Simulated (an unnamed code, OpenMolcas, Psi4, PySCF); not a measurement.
C2H5B: results and run times by method

C2H5B (SMILES [BH2-]C=C) has 8 atoms, and is taken here with a charge of −1 and with spin multiplicity 2. A run at the CCSD(T)/6-311+G** level (96 basis functions) finished in PySCF.

Neighbour distances: C–C 1.39 Å, B–C 1.49 Å, C–H 1.08 to 1.10 Å, B–H 1.21 Å. Single points, run with Psi4 1.11. Settings: unrestricted.

Method   Basis                          Energy (hartree)  Correlation energy (hartree)  Wall time  Hardware                                               Notes
PBE      cc-pVDZ (67 functions)         −103.86161        –                             20 s       1 thread, Intel Xeon 6975P-C (Granite Rapids)          also forces
HF       3-21G (37 functions)           −102.67979        –                             4.2 s      1 thread, Intel Xeon Platinum 8259CL (Cascade Lake)    also forces
B3LYP    6-31G* (55 functions)          −104.01673        –                             34 s       1 thread, Intel Xeon Platinum 8259CL (Cascade Lake)    Cartesian functions
PBE0     def2-SVP (67 functions)        −103.80619        –                             23 s       1 thread, Intel Xeon Platinum 8488C (Sapphire Rapids)  also forces
PBE50    d-aug-cc-pVDZ (161 functions)  −103.92509        –                             79 s       1 thread, Intel Xeon 6975P-C (Granite Rapids)          density fitting
MP2      def2-TZVP (123 functions)      −103.73551        −0.42957                      25 s       1 thread, Intel Xeon Platinum 8259CL (Cascade Lake)    3 frozen orbitals
CCSD(T)  pcseg-1 (67 functions)         −103.65130        −0.41049                      20 s       1 thread, Intel Xeon 6975P-C (Granite Rapids)          3 frozen orbitals

No ratio to PBE/cc-pVDZ is drawn for the higher levels, since the runs differ in hardware or settings. The highest filled level lies above zero in at least one run, where the extra charge is then held only by the finite basis.

Another geometry was used too. Neighbour distances: C–C 1.34 Å, B–C 1.53 Å, C–H 1.09 Å, B–H 1.20 Å. Single points, run with PySCF 2.14.0. Settings: 6-311+G** (96 functions); unrestricted. Each one ran with 1 thread of an Arm Neoverse V1.

Method   Energy (hartree)  Correlation energy (hartree)  Notes
PBE      −103.89583        –
r²SCAN   −103.98482        –
PBE0     −103.91357        –
CCSD(T)  −103.73531        −0.44276                      3 frozen orbitals

The highest filled level lies above zero in at least one run, where the extra charge is then held only by the finite basis.

The geometry is the same as just above. Single points, run with OpenMolcas 26.06. Settings: 6-311+G** (96 functions); unrestricted. Each run used 1 thread of an AMD EPYC 7R43 (Zen 3).

Method  Energy (hartree)
PBE     −103.89583
r²SCAN  −103.98482
HF      −103.29255
B3LYP   −104.06853

The highest filled level lies above zero in at least one run, where the extra charge is then held only by the finite basis.

Another geometry was used too. Neighbour distances: C–C 1.39 Å, B–C 1.51 Å, C–H 1.10 to 1.11 Å, B–H 1.23 Å. Single points, computed with the unnamed code. Settings: def2-TZVP (123 functions); unrestricted. Each run used 1 thread of an Arm Neoverse V2.

Method   Energy (hartree)  Correlation energy (hartree)  Notes
PBE      −103.90793        –
HF       −103.30556        –
ωB97M-V  −103.99664        –
MP2      −103.73497        −0.42941                      3 frozen orbitals

No ratio to PBE is drawn for ωB97M-V or MP2, because of searches for a lower state.

The CCSD(T)/6-311+G** run was launched with:
    OMP_NUM_THREADS=1 python input.py

Times are wall-clock times, each measured once on a shared host, where other jobs can slow it. The unnamed code was a development build of December 2026. Results belong to these settings; their convergence is not shown here.
